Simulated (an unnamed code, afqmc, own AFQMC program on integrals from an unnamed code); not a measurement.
# The cost of calculations on Ge2Si3H12

Ge2Si3H12 (SMILES [SiH3][SiH2][GeH2][SiH2][GeH3]) has 17 atoms, and is taken here as neutral and with spin multiplicity 1. A run at the CCSD(T)/def2-TZVPP level (390 basis functions) needed 65 s in the unnamed code, on one NVIDIA H100 GPU and 4 threads of an AMD EPYC 7R13 (Zen 3).

Neighbour distances: Ge–Si 2.38 Å, Si–Si 2.34 Å, Ge–H 1.54 Å, Si–H 1.49 Å. Single points, computed with the unnamed code. Each one ran with one NVIDIA H100 GPU and 4 threads of an AMD EPYC 7R13 (Zen 3).

| Method | Basis | Energy (hartree) | Correlation energy (hartree) | HOMO–LUMO gap (eV) | Dipole (D) | Wall time | Notes |
| --- | --- | --- | --- | --- | --- | --- | --- |
| LDA | def2-TZVPP (390 functions) | −5019.82052 | – | 5.54 | – | 3.9 s |  |
| BLYP-D4 | def2-TZVPP (390 functions) | −5029.83015 | – | 5.60 | – | 5.5 s |  |
| B97M-V | def2-TZVPP (390 functions) | −5028.73947 | – | 6.04 | – | 13 s |  |
| r²SCAN-D4 | def2-TZVPP (390 functions) | −5029.63209 | – | 6.12 | 0.11 | 4.0 s | also forces |
| HSE06-D4 | def2-TZVPP (390 functions) | −5028.82555 | – | 6.70 | – | 7.0 s |  |
| PBE0-D4 | def2-TZVPP (390 functions) | −5028.84689 | – | 7.45 | – | 7.0 s |  |
| r²SCANh-D4 | def2-TZVPP (390 functions) | −5029.61313 | – | 6.77 | – | 4.6 s |  |
| PBE-QIDH | def2-TZVPP (390 functions) | −5027.92003 | – | – | – | 7.0 s | 33 frozen orbitals |
| MP2 | def2-QZVPP (748 functions) | −5026.12774 | −1.46962 | – | – | 18 s | 33 frozen orbitals |
| RPA@PBE | def2-TZVPP (390 functions) | −5026.08398 | −1.64417 | – | – | 11 s | 33 frozen orbitals |
| CCSD(T) | def2-TZVPP (390 functions) | −5025.58334 | −1.03555 | – | – | 65 s | 33 frozen orbitals |

No ratio to LDA/def2-TZVPP is drawn for the higher levels, because of different settings or a GPU on a shared host.

Another geometry was used too. Neighbour distances: Ge–Si 2.39 Å, Si–Si 2.35 Å, Ge–H 1.54 Å, Si–H 1.50 Å. Single point, run with afqmc (an in-house AFQMC program). Settings: def2-SVP (178 functions); 32 correlated electrons; integrals made beforehand; AFQMC/HF (phaseless, with the HF trial state; statistical error 1.69 millihartree) on one NVIDIA H100 GPU and 2 threads of an AMD EPYC 7R13 (Zen 3). Result: energy −5024.34697 hartree.

The CCSD(T)/def2-TZVPP run was launched with `dft run in.yaml --threads 4 --pin off --events-out ev --progress --plain --max-ram 66560MiB --backend cuda --devices 0, --max-vram 37GiB`.

Each time is the wall time of a single run on a shared host, where other jobs can slow it. Other jobs may have used the GPU too. The times of the unnamed code are those of a development build of December 2026. Unless noted, its times include a search for a lower state from other starts. Results belong to these settings; their convergence is not shown here.
